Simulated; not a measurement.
# What PBE0 and CCSD(T) cost for GePN

GePN has 3 atoms, and is taken here as neutral and with spin multiplicity 3, which need not be its ground state. A run at the CCSD(T)/def2-TZVPP level (121 basis functions) took 1.7 min, on 1 thread of an Intel Xeon Platinum 8259CL (Cascade Lake). Every run below took under five minutes.

Neighbour distances: Ge–P 2.72 Å, Ge–N 1.79 Å, P–N 1.64 Å. Single points, run with an electronic-structure code. Settings: unrestricted. Each one ran with 1 thread of an Intel Xeon Platinum 8259CL (Cascade Lake).

| Method | Basis | Energy (hartree) | Correlation energy (hartree) | Dipole (D) | Wall time | Notes |
| --- | --- | --- | --- | --- | --- | --- |
| PBE0 | def2-TZVPD (134 functions) | −2472.62175 | – | 2.08 | 11 s | also forces |
| CCSD(T) | def2-TZVPP (121 functions) | −2471.10656 | −0.56789 | – | 1.7 min | 15 frozen orbitals |

No cost ratio is given, since the runs differ in settings. ⟨S²⟩ of the unrestricted determinant reaches 2.40, against 2.00 for a pure spin state. The T1 diagnostic reaches 0.053, so coupled cluster is less dependable here than usual.

The CCSD(T)/def2-TZVPP run was launched with `dft run input.yaml --threads 1 --pin off --max-ram 2610MiB --events-out events.jsonl --progress --plain --runs-dir runs`.

Each time is the wall time of a single run on a host shared with other jobs, which makes it rough. The times of the program are those of a development build of December 2026. Unless noted, its times include a search for a lower state from other starts. Results belong to these settings; their convergence is not shown here.
